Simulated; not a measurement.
NbO2: results and run times by method

NbO2 has 3 atoms, and is taken here with a charge of +1 and with spin multiplicity 1. A run at the CCSD(T)/def2-TZVPP level (118 basis functions) took 1.7 s, on 4 threads of an AMD EPYC 9R45 (Zen 5), building on an earlier run. Every run below took under ten seconds.

Neighbour distances: Nb–O 1.70 Å. Single points, computed with an electronic-structure code. Settings: core potential. Each one ran with 4 threads of an AMD EPYC 9R45 (Zen 5).

Method     Basis                       Energy (hartree)  Correlation energy (hartree)  HOMO–LUMO gap (eV)  Wall time  Notes
PBE-D4     def2-TZVP (102 functions)   −207.14030        –                             2.53                0.25 s     no search from other starts; started from an earlier run
r²SCAN-D4  def2-TZVP (102 functions)   −207.21176        –                             3.13                0.45 s     no search from other starts; started from an earlier run
PBE0-D4    def2-TZVP (102 functions)   −207.06782        –                             4.96                0.30 s
CCSD(T)    def2-TZVPP (118 functions)  −206.83992        −0.95464                      –                   1.7 s      2 frozen orbitals; no search from other starts; started from an earlier run

No ratio to PBE-D4/def2-TZVP is drawn for r²SCAN-D4/def2-TZVP, PBE0-D4/def2-TZVP or CCSD(T)/def2-TZVPP, because of different settings or a start from an earlier run.

The CCSD(T)/def2-TZVPP run was launched with:
    dft run in.yaml --threads 4 --pin off --events-out ev --progress --plain --max-ram 3916MiB

Times are wall-clock times, each measured once on a shared host, where other jobs can slow it. The program was a development build of December 2026, and later builds may differ in speed. Unless noted, its times include a search for a lower state from other starts. Results belong to these settings; their convergence is not shown here.
